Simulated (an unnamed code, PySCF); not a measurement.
# Timings for GeNH6: PBE, CCSDT(Q) and more

GeNH6 has 8 atoms, and is taken here as neutral and with spin multiplicity 2. A run at the CCSDT(Q)/cc-pVDZ level (71 basis functions) finished in 7.0 s in the unnamed code, on one NVIDIA H100 GPU and 2 threads of an AMD EPYC 7R13 (Zen 3).

Neighbour distances: Ge–H 1.54 Å, N–H 1.01 Å. No bond of normal length joins NH2, H and GeH3, which come within 1.30 Å. The geometry need not be a minimum. Single points, computed with the unnamed code. Settings: cc-pVDZ (71 functions).

| Method | Energy (hartree) | Correlation energy (hartree) | Dipole (D) | Wall time | Hardware | Notes |
| --- | --- | --- | --- | --- | --- | --- |
| PBE | −2134.84235 | – | – | 1.8 s | 1 thread, AMD EPYC 7R13 (Zen 3) | unrestricted |
| r²SCAN | −2135.19231 | – | 1.32 | 4.4 s | 1 thread, AMD EPYC 7R13 (Zen 3) | unrestricted; also forces |
| HF | −2133.17876 | – | – | 1.2 s | 1 thread, AMD EPYC 7R13 (Zen 3) | unrestricted |
| B3LYP | −2135.28925 | – | – | 2.4 s | 1 thread, AMD EPYC 7R13 (Zen 3) | unrestricted |
| PBE0 | −2134.90375 | – | 1.34 | 2.9 s | 1 thread, AMD EPYC 7R13 (Zen 3) | unrestricted; also forces |
| ωB97M-V | −2135.06580 | – | 1.35 | 10 s | 1 thread, AMD EPYC 7R13 (Zen 3) | unrestricted; also forces |
| PBE-QIDH | −2134.48750 | – | – | 2.6 s | 1 thread, AMD EPYC 7R13 (Zen 3) | 15 frozen orbitals; unrestricted |
| RPA@PBE | −2133.67663 | −0.53541 | – | 3.1 s | 1 thread, AMD EPYC 7R13 (Zen 3) | 15 frozen orbitals; unrestricted |
| SC-NEVPT2(3,3) | −2133.46752 | – | – | 2.9 s | 1 thread, AMD EPYC 7R13 (Zen 3) | frozen core; restricted open-shell |
| CCSD(T) | −2133.51642 | −0.33766 | – | 14 s | 1 thread, AMD EPYC 7R13 (Zen 3) | 15 frozen orbitals; unrestricted; also forces |
| CCSDT(Q) | −2133.51811 | −0.33935 | – | 7.0 s | 1 × NVIDIA H100 + 2 threads, AMD EPYC 7R13 (Zen 3) | 15 frozen orbitals; unrestricted |

No ratio to PBE is drawn for the higher levels, because of different hardware or settings or searches for a lower state. CCSDT(Q) lies 1.69 millihartree below CCSD(T).

Another geometry was used too. Neighbour distances: Ge–H 1.54 to 1.59 Å, N–H 1.03 Å. No bond of normal length joins GeH4 and NH2, which come within 1.72 Å. Single points, computed with PySCF 2.14.0. Settings: unrestricted; density fitting. Hardware for each run: 4 threads of an Arm Neoverse V1.

| Method | Basis | Energy (hartree) | Correlation energy (hartree) | Notes |
| --- | --- | --- | --- | --- |
| PBE-QIDH | def2-TZVPP (163 functions) | −2134.61682 | – | 10 frozen orbitals |
| MP2 | def2-TZVPP (163 functions) | −2133.72469 | −0.47552 | 10 frozen orbitals |
| CCSD(T) | def2-TZVP (115 functions) | −2133.75600 | −0.50954 | 10 frozen orbitals |

The CCSDT(Q)/cc-pVDZ run was launched with `dft run in.yaml --threads 2 --pin off --events-out ev --progress --plain --max-ram 16896MiB --backend cuda --devices 0, --max-vram 18GiB`.

Each time is the wall time of a single run on a host shared with other jobs, which makes it rough. Other jobs may have used the GPU too. The times of the unnamed code are those of a development build of December 2026. Unless noted, its times include a search for a lower state from other starts. The results hold for the settings shown, and need not be converged.
